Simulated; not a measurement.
# What PBE and CCSD(T) cost for BSiN2H4

BSiN2H4 has 8 atoms, and is taken here as neutral and with spin multiplicity 2. A run at the CCSD(T)/def2-SVP level (80 basis functions) needed 20 s, on 1 thread of an Intel Xeon Platinum 8259CL (Cascade Lake). Every run below took under a minute.

Neighbour distances include: Si–N 1.71 to 1.80 Å, B–Si 1.95 Å, B–N 1.38 Å, Si–H 1.49 Å. Single points, run with an electronic-structure code. Settings: def2-SVP (80 functions); unrestricted. Each one ran with 1 thread of an Intel Xeon Platinum 8259CL (Cascade Lake).

| Method | Energy (hartree) | Correlation energy (hartree) | Wall time | Notes |
| --- | --- | --- | --- | --- |
| PBE | −425.69813 | – | 3.6 s |  |
| r²SCAN | −425.91905 | – | 8.7 s |  |
| HF | −424.61913 | – | 2.1 s |  |
| B3LYP | −426.04107 | – | 6.0 s |  |
| ωB97M-V | −425.94228 | – | 14 s |  |
| MP2 | −425.11041 | −0.49128 | 2.9 s | 8 frozen orbitals |
| CCSD(T) | −425.16439 | −0.54526 | 20 s | 8 frozen orbitals |

No ratio to PBE is drawn for the higher levels, because of different settings or searches for a lower state. MP2 gives 90 % of the correlation energy of CCSD(T).

The CCSD(T) run was launched with `dft run molecule.yaml --threads 1 --pin off --max-ram 3480MiB --events-out events.jsonl --progress --plain --runs-dir runs`.

Each time is the wall time of a single run on a host shared with other jobs, which makes it rough. The program was a development build of December 2026, and later builds may differ in speed. Unless noted, its times include a search for a lower state from other starts. Results belong to these settings; their convergence is not shown here.
